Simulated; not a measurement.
# The cost of calculations on InGaBHO

InGaBHO has 5 atoms, and is taken here as neutral and with spin multiplicity 1. A run at the CCSD(T)/def2-SVP level (91 basis functions) took 8.1 s, on 1 thread of an Intel Xeon 6975P-C (Granite Rapids). Every run below took under ten seconds.

Neighbour distances include: In–Ga 3.02 Å, In–O 2.33 Å, Ga–O 2.30 Å, Ga–B 2.17 Å. Single points, computed with an electronic-structure code. Settings: core potential. Hardware for each run: 1 thread of an Intel Xeon 6975P-C (Granite Rapids).

| Method | Basis | Energy (hartree) | Correlation energy (hartree) | HOMO–LUMO gap (eV) | Dipole (D) | Wall time | Notes |
| --- | --- | --- | --- | --- | --- | --- | --- |
| PBE0 | def2-TZVPD (196 functions) | −2215.38579 | – | 2.74 | 1.92 | 8.1 s | also forces |
| MP2 | def2-TZVPP (174 functions) | −2213.48620 | −0.81951 | – | – | 9.0 s | 15 frozen orbitals |
| CCSD(T) | def2-SVP (91 functions) | −2212.87305 | −0.57835 | – | – | 8.1 s | 15 frozen orbitals |

No ratio to PBE0/def2-TZVPD is drawn for MP2/def2-TZVPP or CCSD(T)/def2-SVP, since the runs differ in settings.

Another geometry was used too. Neighbour distances include: In–Ga 3.19 Å, In–O 2.07 Å, Ga–O 2.13 Å, Ga–B 2.16 Å. Single point, run with an electronic-structure code. Settings: def2-SVP (91 functions); no search from other starts; core potential. r²SCAN-D4 took 1.5 s on 1 thread of an Intel Xeon 6975P-C (Granite Rapids). Result: energy −2215.38721 hartree, HOMO–LUMO gap 2.11 eV.

The CCSD(T)/def2-SVP run was launched with `dft run input.yaml --threads 1 --pin off --max-ram 2610MiB --events-out events.jsonl --progress --plain --runs-dir runs`.

Times are wall-clock times, each measured once on a host shared with other jobs, which makes it rough. The program was a development build of December 2026, and later builds may differ in speed. Unless noted, its times include a search for a lower state from other starts. The results hold for the settings shown, and need not be converged.
